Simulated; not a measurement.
The cost of calculations on InSn2Br5

The system is a crystal of composition InSn2Br5. A run at the r²SCAN level (16 atoms, 5×5×5 k mesh) needed 3.0 min, on 1 thread of an Arm Neoverse V1. Every run below took under five minutes.

Cell: 16 atoms, space group I4/mcm, edges of 9.417 Å, angles of 127°, 127° and 78.2°, 32.22 Å³ per atom. Single points with forces, stress, populations and field gradients, run with an electronic-structure code. Settings: a 5×5×5 k mesh; no spin polarisation. Each one ran with 1 thread of an Arm Neoverse V1.

Method  Basis        Gap (eV)  Pressure (GPa)  Largest force (eV/Å)  Wall time
PBE     PAW, 420 eV  2.27      0.8             0.199                 94 s
r²SCAN  PAW, 500 eV  2.56      0.0             0.017                 3.0 min

No cost ratio is given, since the runs differ in settings.

The r²SCAN run was launched with:
    dft run input.yaml --threads 1 --pin off --max-ram 2560MiB --backend cpu --events-out ev --progress --plain --runs-dir out

Each time is the wall time of a single run on a shared host, where other jobs can slow it. The times of the program are those of a development build of December 2026. Gaps are read on the k mesh, which can miss the band edges. Results belong to these settings; their convergence is not shown here.
